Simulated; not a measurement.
# C2H2F5InO: results and run times by method

C2H2F5InO (SMILES [F][In]([F])[O]CC(F)(F)F) has 11 atoms, and is taken here as neutral and with spin multiplicity 1. A run at the CCSD(T)/def2-TZVPP level (326 basis functions) needed 20 s, on one NVIDIA H100 GPU and 2 threads of an AMD EPYC 7R13 (Zen 3). Every run below took under a minute.

Neighbour distances include: In–F 1.92 to 1.93 Å, In–O 1.99 Å, C–F 1.32 to 1.38 Å, C–O 1.39 Å. Single points, computed with an electronic-structure code. Settings: core potential. Hardware for each run: one NVIDIA H100 GPU and 2 threads of an AMD EPYC 7R13 (Zen 3).

| Method | Basis | Energy (hartree) | Correlation energy (hartree) | HOMO–LUMO gap (eV) | Dipole (D) | Wall time | Notes |
| --- | --- | --- | --- | --- | --- | --- | --- |
| LDA | def2-TZVPP (326 functions) | −837.66072 | – | 3.51 | – | 3.3 s |  |
| revPBE-D4 | def2-TZVPP (326 functions) | −842.21187 | – | 3.75 | – | 2.6 s |  |
| B97M-V | def2-TZVPP (326 functions) | −842.16092 | – | 4.24 | – | 4.0 s |  |
| r²SCAN-D4 | def2-TZVPP (326 functions) | −842.15580 | – | 4.26 | 2.86 | 3.3 s | also forces |
| HSE06-D4 | def2-TZVPP (326 functions) | −841.69258 | – | 5.50 | – | 3.7 s |  |
| LC-ωPBE | def2-TZVPP (326 functions) | −842.03001 | – | 11.48 | – | 3.2 s |  |
| PBE0-D4 | def2-TZVPP (326 functions) | −841.72125 | – | 6.29 | – | 3.6 s |  |
| B2PLYP | def2-TZVPP (326 functions) | −841.77219 | – | – | – | 6.5 s | 12 frozen orbitals |
| MP2 | def2-QZVPP (598 functions) | −840.99486 | −2.43080 | – | – | 6.0 s | 12 frozen orbitals |
| RPA@PBE | def2-TZVPP (326 functions) | −841.47996 | −3.08893 | – | – | 5.5 s | 12 frozen orbitals |
| CCSD(T) | def2-TZVPP (326 functions) | −840.67842 | −2.14646 | – | – | 20 s | 12 frozen orbitals |

No ratio to LDA/def2-TZVPP is drawn for the higher levels, because of different settings or a GPU on a shared host. A busy host probably lengthened the run of B2PLYP/def2-TZVPP.

The CCSD(T)/def2-TZVPP run was launched with `dft run in.yaml --threads 2 --pin off --events-out ev --progress --plain --max-ram 22528MiB --backend cuda --devices 0, --max-vram 18GiB`.

Each time is the wall time of a single run on a shared host, where other jobs can slow it. Other jobs may have used the GPU too. The times of the program are those of a development build of December 2026. Unless noted, its times include a search for a lower state from other starts. The results hold for the settings shown, and need not be converged.
